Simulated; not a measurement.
# What LDA and CCSD(T) cost for C2HClFNO

C2HClFNO has 7 atoms, and is taken here as neutral and with spin multiplicity 1. A run at the CCSD(T)/def2-TZVPP level (211 basis functions) took 49 s, on 4 threads of an Intel Xeon Platinum 8488C (Sapphire Rapids).

Neighbour distances include: C–Cl 1.68 Å, C–F 1.33 Å, C–O 1.35 to 1.47 Å, C–N 1.28 to 1.46 Å. Single points, computed with an electronic-structure code. Each run used 4 threads of an Intel Xeon Platinum 8488C (Sapphire Rapids).

| Method | Basis | Energy (hartree) | Correlation energy (hartree) | HOMO–LUMO gap (eV) | Dipole (D) | Wall time | Notes |
| --- | --- | --- | --- | --- | --- | --- | --- |
| LDA | def2-TZVPP (211 functions) | −763.15896 | – | 5.33 | – | 0.70 s |  |
| BLYP-D4 | def2-TZVPP (211 functions) | −766.87664 | – | 5.37 | – | 1.1 s |  |
| B97M-V | def2-TZVPP (211 functions) | −766.73554 | – | 6.08 | – | 3.6 s |  |
| r²SCAN-D4 | def2-TZVPP (211 functions) | −766.74417 | – | 5.88 | 1.50 | 2.0 s | also forces |
| HSE06-D4 | def2-TZVPP (211 functions) | −766.43016 | – | 7.07 | – | 1.6 s |  |
| PBE0-D4 | def2-TZVPP (211 functions) | −766.45156 | – | 7.86 | – | 1.6 s |  |
| ωB97X-V | def2-TZVPP (211 functions) | −766.75459 | – | 12.60 | – | 3.1 s |  |
| PBE-QIDH | def2-TZVPP (211 functions) | −766.31483 | – | – | – | 2.8 s | 10 frozen orbitals |
| MP2 | def2-QZVPP (385 functions) | −765.93702 | −1.26626 | – | – | 9.5 s | 10 frozen orbitals |
| RPA@PBE | def2-TZVPP (211 functions) | −766.35988 | −1.78958 | – | – | 2.6 s | 10 frozen orbitals |
| CCSD(T) | def2-TZVPP (211 functions) | −765.88431 | −1.23939 | – | – | 49 s | 10 frozen orbitals |

At the same numerical settings on the same kind of machine, PBE-QIDH/def2-TZVPP took about 2.6 times as long as BLYP-D4/def2-TZVPP, RPA@PBE/def2-TZVPP about 2.3 times and CCSD(T)/def2-TZVPP about 44 times. No ratio to BLYP-D4/def2-TZVPP is drawn for r²SCAN-D4/def2-TZVPP or MP2/def2-QZVPP, since the runs differ in settings.

The CCSD(T)/def2-TZVPP run was launched with `dft run in.yaml --threads 4 --pin off --events-out ev --progress --plain --max-ram 10444MiB`.

Times are wall-clock times, each measured once on a shared host, where other jobs can slow it. The times of the program are those of a development build of December 2026. Unless noted, its times include a search for a lower state from other starts. Results belong to these settings; their convergence is not shown here.
